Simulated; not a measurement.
# What PBEsol and r²SCAN cost for K3AsSe3

The system is a crystal of composition K3AsSe3. A relaxation of cell and atoms at the r²SCAN+rVV10 level (7 atoms, 4×4×4 k mesh) took 34 s, on 4 threads of an Arm Neoverse V2.

Starting cell: 7 atoms, space group Pm-3m, edges of 6.396 Å, angles of 90°, 37.38 Å³ per atom. Relaxation of cell and atoms, computed with an electronic-structure code. Further output: fields on a grid. Settings: plane waves to 500 eV with PAW; a 4×4×4 k mesh; no spin polarisation. r²SCAN+rVV10 took 34 s on 4 threads of an Arm Neoverse V2. Result: relaxed volume 38.09 Å³/atom, no gap.

Starting cell: 7 atoms, space group P1, edges of 6.490, 6.403 and 6.472 Å, angles of 90.8°, 89.9° and 90°, 38.42 Å³ per atom. Relaxation of cell and atoms, run with an electronic-structure code. Settings: plane waves to 420 eV with PAW; a 4×4×4 k mesh; no spin polarisation. PBEsol took 10 min on 4 threads of an Arm Neoverse V2. Result: relaxed volume 32.91 Å³/atom, gap 1.51 eV.

The r²SCAN+rVV10 run was launched with `dft run input.yaml --threads 4 --pin off --max-ram 4608MiB --backend cpu --events-out ev --progress --plain --runs-dir out`.

Times are wall-clock times, each measured once on a shared host, where other jobs can slow it. The program was a development build of December 2026, and later builds may differ in speed. Gaps are read on the k mesh, which can miss the band edges. The results hold for the settings shown, and need not be converged.
